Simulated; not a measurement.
# What HF and r²SCAN cost for AgZnSiH3S

AgZnSiH3S has 7 atoms, and is taken here as neutral and with spin multiplicity 1. A run at the r²SCAN-D4/def2-SVP level (113 basis functions) finished in 3.3 s, on 2 threads of an Arm Neoverse V1.

Neighbour distances: Ag–Zn 2.42 Å, Ag–Si 2.51 Å, Si–S 2.00 Å, Ag–H 1.49 to 1.54 Å. Single points, run with an electronic-structure code. Each one ran with 2 threads of an Arm Neoverse V1.

| Method | Basis | Energy (hartree) | Wall time | Notes |
| --- | --- | --- | --- | --- |
| r²SCAN-D4 | def2-SVP (113 functions) | −2615.26123 | 3.3 s | no search from other starts; core potential |
| HF | STO-3G (66 functions) | −7584.31194 | 5.7 s |  |

No cost ratio is given, since the runs differ in settings.

The r²SCAN-D4/def2-SVP run was launched with `dft run input.yaml --threads 2 --pin off --max-ram 4350MiB --events-out events.jsonl --progress --plain --runs-dir runs`.

Each time is the wall time of a single run on a shared host, where other jobs can slow it. The times of the program are those of a development build of December 2026. Unless noted, its times include a search for a lower state from other starts. Results belong to these settings; their convergence is not shown here.
